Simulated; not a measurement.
The cost of calculations on Pt4Cu2

Pt4Cu2 has 6 atoms, and is taken here with a charge of −1 and with spin multiplicity 2. A run at the PBE0-D4/def2-TZVPD level (268 basis functions) finished in 1.8 min, on 4 threads of an Intel Xeon Platinum 8375C (Ice Lake), building on an earlier run. Every run below took under five minutes.

Neighbour distances: Pt–Pt 2.47 to 2.56 Å, Pt–Cu 2.46 to 2.67 Å, Cu–Cu 2.38 Å. Single points, run with an electronic-structure code. Settings: def2-TZVPD (268 functions); unrestricted; no search from other starts; core potential; started from an earlier run. Hardware for each run: 4 threads of an Intel Xeon Platinum 8375C (Ice Lake).

Method     Energy (hartree)  Wall time  Notes
PBE-D4     −3758.40687       53 s       also forces
r²SCAN-D4  −3758.85059       1.7 min
HF         −3751.58516       2.2 min
PBE0-D4    −3758.10244       1.8 min

No ratio to PBE-D4 is drawn for r²SCAN-D4 or PBE0-D4, since the runs differ in settings. ⟨S²⟩ of the unrestricted determinant reaches 1.99, against 0.75 for a pure spin state.

The PBE0-D4 run was launched with:
    dft run in.yaml --threads 4 --pin off --events-out ev --progress --plain --max-ram 4787MiB

Times are wall-clock times, each measured once on a shared host, where other jobs can slow it. The program was a development build of December 2026, and later builds may differ in speed. Results belong to these settings; their convergence is not shown here.
